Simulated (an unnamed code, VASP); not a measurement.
How long does HSE06 take for ScSi23O48?

The system is a supercell of composition ScSi23O48. A run at the HSE06 level (72 atoms, 1×1×1 shifted k mesh) finished in 20 min in the unnamed code, on 7 threads of an Arm Neoverse V2.

Cell: 72 atoms, edges of 10.042, 10.042 and 11.019 Å, angles of 90°, 90° and 120°, 13.36 Å³ per atom. Single points with forces, stress and populations, computed with VASP 6.6.1. Settings: a 1×1×1 k mesh; spin-polarised; total moment held.

Method  Basis                       Pressure (GPa)  Largest force (eV/Å)  Net moment (μB)  Hardware                                              Notes
PBE     PAW (O, Sc_sv, Si), 520 eV  0.9             0.058                 1.00             1 MPI rank, Intel Xeon
r²SCAN  PAW (O, Sc_sv, Si), 580 eV  −4.3            0.393                 1.00             1 × NVIDIA H100 + 4 MPI ranks, AMD EPYC 7R13 (Zen 3)  also fields on a grid

Another structure of this composition: 72 atoms, edges of 9.902, 9.902 and 10.886 Å, angles of 90°, 90° and 120°, 12.84 Å³ per atom. Single point with forces, populations and analysis of states, run with the unnamed code. Settings: plane waves to 420 eV with PAW; a 1×1×1 shifted k mesh; spin-polarised; symmetry off. HSE06 took 20 min on 7 threads of an Arm Neoverse V2. Result: gap 0.57 eV, largest force 0.765 eV/Å, net moment 1.00 μB.

The forces show that the atoms are well away from equilibrium.

The HSE06 run was launched with:
    dft run in.yaml --threads 7 --pin off --max-ram 13300MiB --runs-dir r --events-out ev --progress --plain

Each time is the wall time of a single run on a shared host, where other jobs can slow it. The unnamed code was a development build of December 2026, and later builds may differ in speed. With spin, its times can include a search for a lower state. Gaps lie between the cell's highest filled and lowest empty level on the k mesh. The 1×1×1 mesh is coarse, and a denser one would cost more. The results hold for the settings shown, and need not be converged.
